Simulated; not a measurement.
# CH2GeN: results and run times by method

CH2GeN has 5 atoms, and is taken here with a charge of +1 and with spin multiplicity 1. A run at the CCSD(T)/def2-TZVPP level (138 basis functions) finished in 23 s, on 1 thread of an Arm Neoverse N1. Every run below took under a minute.

Neighbour distances: Ge–C 1.86 Å, C–N 1.16 Å, Ge–H 1.52 Å. Single points, computed with an electronic-structure code. Settings: def2-TZVPP (138 functions). Each one ran with 1 thread of an Arm Neoverse N1.

| Method | Energy (hartree) | Correlation energy (hartree) | Wall time | Notes |
| --- | --- | --- | --- | --- |
| PBE | −2170.29016 | – | 3.0 s |  |
| r²SCAN | −2170.65011 | – | 7.5 s |  |
| HF | −2168.54175 | – | 2.9 s |  |
| B3LYP | −2170.76535 | – | 5.1 s |  |
| PBE0-D4 | −2170.34189 | – | 4.8 s |  |
| ωB97M-V | −2170.57279 | – | 16 s |  |
| MP2 | −2169.10178 | −0.56000 | 5.4 s | 11 frozen orbitals |
| CCSD(T) | −2169.13599 | −0.59421 | 23 s | 11 frozen orbitals |

At the same numerical settings on the same kind of machine, r²SCAN took about 2.5 times as long as PBE, ωB97M-V about 5.5 times and MP2 about 1.8 times. No ratio to PBE is drawn for CCSD(T), since the runs differ in settings. MP2 gives 94 % of the correlation energy of CCSD(T).

The CCSD(T) run was launched with `dft run in.yaml --threads 1 --pin off --max-ram 3480MiB --events-out events.jsonl --progress --plain --runs-dir runs`.

Each time is the wall time of a single run on a shared host, where other jobs can slow it. The program was a development build of December 2026, and later builds may differ in speed. Unless noted, its times include a search for a lower state from other starts. Results belong to these settings; their convergence is not shown here.
